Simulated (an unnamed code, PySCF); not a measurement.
# C2H3O at 8 levels of theory: results, times and hardware

C2H3O has 6 atoms, and is taken here with a charge of +1 and with spin multiplicity 1. A run at the CCSD(T)/def2-TZVPP level (135 basis functions) took 8.0 s in the unnamed code, on 2 threads of an Arm Neoverse V2.

Neighbour distances: C–O 1.14 to 1.54 Å, C–H 1.09 Å. Single points, computed with the unnamed code. Settings: def2-TZVPP (135 functions). Each one ran with 2 threads of an Arm Neoverse V2.

| Method | Energy (hartree) | Correlation energy (hartree) | HOMO–LUMO gap (eV) | Wall time | Notes |
| --- | --- | --- | --- | --- | --- |
| PBE-D4 | −152.70873 | – | – | 0.85 s |  |
| r²SCAN-D4 | −152.80402 | – | – | 1.6 s |  |
| B3LYP-D4 | −152.90134 | – | – | 1.0 s |  |
| PBE0-D4 | −152.71367 | – | 9.69 | 1.1 s |  |
| ωB97M-V | −152.84289 | – | – | 3.0 s |  |
| CCSD(T) | −152.60139 | −0.54857 | – | 8.0 s | 3 frozen orbitals |

On like hardware and at like settings, ωB97M-V took about 1.8 times as long as r²SCAN-D4, and CCSD(T) about 5.0 times.

Another geometry was used too. Neighbour distances: C–O 1.15 to 1.52 Å, C–H 1.10 Å. Single points, computed with PySCF 2.14.0 (with in-house routines). Settings: def2-TZVP (111 functions); density fitting. Hardware for each run: 1 thread of an Arm Neoverse V1.

| Method | Energy (hartree) | HOMO–LUMO gap (eV) |
| --- | --- | --- |
| HF | −152.04955 | 18.68 |
| HSE06 | −152.72516 | 8.83 |

The CCSD(T)/def2-TZVPP run was launched with `dft run in.yaml --threads 2 --pin off --events-out ev --progress --plain --max-ram 4352MiB`.

Each time is the wall time of a single run on a shared host, where other jobs can slow it. The unnamed code was a development build of December 2026, and later builds may differ in speed. Unless noted, its times include a search for a lower state from other starts. The results hold for the settings shown, and need not be converged.
